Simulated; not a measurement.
The cost of calculations on CH6N2

CH6N2 has 9 atoms, and is taken here with a charge of +1 and with spin multiplicity 2. A run at the MP2/def2-QZVPP level (351 basis functions) needed 36 s, on 2 threads of an Arm Neoverse V1.

Neighbour distances: C–N 1.44 to 1.46 Å, N–H 1.01 Å, C–H 1.09 to 1.10 Å. Single points, run with an electronic-structure code. Settings: unrestricted. Each one ran with 2 threads of an Arm Neoverse V1.

Method     Basis                       Energy (hartree)  Correlation energy (hartree)  Wall time  Notes
PBE-D4     def2-TZVPP (177 functions)  −150.75760        –                             5.5 s
r²SCAN-D4  def2-TZVPP (177 functions)  −150.85193        –                             11 s
B3LYP-D4   def2-TZVPP (177 functions)  −150.94553        –                             4.7 s
PBE0-D4    def2-TZVPP (177 functions)  −150.75949        –                             4.2 s
ωB97M-V    def2-TZVPP (177 functions)  −150.85151        –                             30 s
B2PLYP     def2-TZVPP (177 functions)  −150.79515        –                             18 s       3 frozen orbitals
MP2        def2-TZVPP (177 functions)  −150.55795        −0.55607                      4.8 s      3 frozen orbitals
MP2        def2-QZVPP (351 functions)  −150.60383        −0.59491                      36 s       3 frozen orbitals

No ratio to PBE-D4/def2-TZVPP is drawn for the higher levels, because of different settings or searches for a lower state.

The MP2/def2-QZVPP run was launched with:
    dft run in.yaml --threads 2 --pin off --events-out ev --progress --plain --max-ram 4352MiB

Each time is the wall time of a single run on a host shared with other jobs, which makes it rough. The program was a development build of December 2026, and later builds may differ in speed. Unless noted, its times include a search for a lower state from other starts. Results belong to these settings; their convergence is not shown here.
